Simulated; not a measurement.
# What LDA and CCSD(T) cost for CH7B3O

CH7B3O has 12 atoms, and is taken here as neutral and with spin multiplicity 1. A run at the CCSD(T)/def2-TZVPP level (253 basis functions) took 4.8 min, on 4 threads of an Arm Neoverse V2, building on an earlier run.

Neighbour distances: C–O 1.13 Å, B–C 1.53 Å, B–B 1.76 to 1.84 Å, B–H 1.21 to 1.33 Å. Single points, computed with an electronic-structure code. Settings: no search from other starts. Hardware for each run: 4 threads of an Arm Neoverse V2.

| Method | Basis | Energy (hartree) | Correlation energy (hartree) | HOMO–LUMO gap (eV) | Wall time | Notes |
| --- | --- | --- | --- | --- | --- | --- |
| LDA | def2-TZVP (197 functions) | −190.33609 | – | 4.25 | 0.80 s | started from an earlier run |
| BLYP-D4 | def2-TZVP (197 functions) | −192.06421 | – | 4.46 | 1.2 s | started from an earlier run |
| B97M-V | def2-TZVP (197 functions) | −192.14112 | – | 5.03 | 5.5 s | started from an earlier run |
| r²SCAN-D4 | def2-TZVP (197 functions) | −192.01705 | – | 4.95 | 2.1 s | started from an earlier run |
| HF | STO-3G (32 functions) | −188.34562 | – | 15.31 | 0.10 s |  |
| B3LYP-D4 | def2-TZVP (197 functions) | −192.15822 | – | 6.37 | 1.4 s | started from an earlier run |
| HSE06-D4 | def2-TZVP (197 functions) | −191.88071 | – | 6.03 | 1.6 s | started from an earlier run |
| ωB97M-V | def2-TZVP (197 functions) | −192.03093 | – | 11.31 | 4.6 s | started from an earlier run |
| MP2 | def2-TZVP (197 functions) | −191.60540 | −0.73613 | – | 1.2 s | 5 frozen orbitals; started from an earlier run |
| RPA@PBE | def2-TZVP (197 functions) | −192.05541 | −1.24288 | – | 2.7 s | 5 frozen orbitals; started from an earlier run |
| CCSD(T) | def2-TZVPP (253 functions) | −191.69878 | −0.82825 | – | 4.8 min | 5 frozen orbitals; started from an earlier run |

No ratio to LDA/def2-TZVP is drawn for the higher levels, because of different settings or a start from an earlier run.

The CCSD(T)/def2-TZVPP run was launched with `dft run in.yaml --threads 4 --pin off --events-out ev --progress --plain --max-ram 3916MiB`.

Each time is the wall time of a single run on a host shared with other jobs, which makes it rough. The times of the program are those of a development build of December 2026. Results belong to these settings; their convergence is not shown here.
